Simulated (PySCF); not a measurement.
HfHI4F at 9 levels of theory: results, times and hardware

HfHI4F has 7 atoms, and is taken here as neutral and with spin multiplicity 1. A run at the CCSD(T)/def2-SVP level (155 basis functions) finished in 15 min in PySCF, on 2 threads of an Intel Xeon Platinum 8559C (Emerald Rapids).

Neighbour distances: Hf–I 2.68 to 2.76 Å, Hf–F 2.47 Å, F–H 0.94 Å. Single points, run with PySCF 2.14.0. Settings: density fitting; core potential. Hardware for each run: 2 threads of an Intel Xeon Platinum 8559C (Emerald Rapids).

Method     Basis                       Energy (hartree)  Correlation energy (hartree)  HOMO–LUMO gap (eV)  Dipole (D)  Wall time  Notes
PBE-D4     def2-TZVPP (301 functions)  −1339.53183       –                             3.24                1.54        59 s
SVWN5      def2-TZVPP (301 functions)  −1337.28370       –                             3.19                1.52        44 s
r²SCAN-D4  def2-TZVPP (301 functions)  −1340.09962       –                             3.64                1.67        90 s
B3LYP-D4   def2-TZVPP (301 functions)  −1340.05492       –                             4.59                1.67        41 s
PBE0-D4    def2-TZVPP (301 functions)  −1339.60149       –                             4.99                1.68        38 s
ωB97M-V    def2-TZVPP (301 functions)  −1339.46984       –                             8.86                1.84        3.0 min
B2PLYP     def2-TZVPP (301 functions)  −1338.82467       –                             –                   –           50 s       17 frozen orbitals
MP2        def2-TZVPP (301 functions)  −1337.08341       −2.59269                      –                   –           21 s       17 frozen orbitals
CCSD(T)    def2-SVP (155 functions)    −1335.25433       −0.95205                      –                   –           15 min     17 frozen orbitals

At the same numerical settings on the same kind of machine, ωB97M-V/def2-TZVPP took about 3.1 times as long as PBE-D4/def2-TZVPP, B2PLYP/def2-TZVPP about 0.84 times and MP2/def2-TZVPP about 0.36 times. A ratio under one can come from fewer iterations or a quieter host. No ratio to PBE-D4/def2-TZVPP is drawn for CCSD(T)/def2-SVP, since the runs differ in settings.

The CCSD(T)/def2-SVP run was launched with:
    python input.py

Each time is the wall time of a single run on a host shared with other jobs, which makes it rough. Results belong to these settings; their convergence is not shown here.
